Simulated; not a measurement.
LaCrGe3: results and run times by method

The system is a crystal of composition LaCrGe3. A run at the r²SCAN level (10 atoms, 6×6×6 k mesh) finished in 48 s, on 4 threads of an Arm Neoverse N1. Every run below took under a minute.

Cell: 10 atoms, space group P6_3/mmc, edges of 6.200, 6.200 and 5.766 Å, angles of 90°, 90° and 120°, 19.20 Å³ per atom. Single points with forces and stress, run with an electronic-structure code. Settings: a 6×6×6 k mesh.

Method  Basis                            Gap (eV)  Pressure (GPa)  Largest force (eV/Å)  Net moment (μB)  Wall time  Hardware                          Notes
PBE     PAW (an earlier set), 420 eV     none      −1.1            0.370                 –                26 s       4 threads, Arm Neoverse N1        no spin polarisation; also fields on a grid
PBEsol  PAW with unfrozen cores, 300 eV  none      −4.1            0.363                 2.66             35 s       4 threads, AMD EPYC 9R45 (Zen 5)  spin-polarised; also field gradients
r²SCAN  PAW (an earlier set), 500 eV     none      −2.7            0.249                 –                48 s       4 threads, Arm Neoverse N1        no spin polarisation; also fields on a grid

No ratio to PBE is drawn for r²SCAN, since the runs differ in settings.

The r²SCAN run was launched with:
    dft run input.yaml --threads 4 --pin off --max-ram 10240MiB --backend cpu --events-out ev --progress --plain --runs-dir out

Each time is the wall time of a single run on a shared host, where other jobs can slow it. The program was a development build of December 2026, and later builds may differ in speed. With spin, its times can include a search for a lower state. The results hold for the settings shown, and need not be converged.
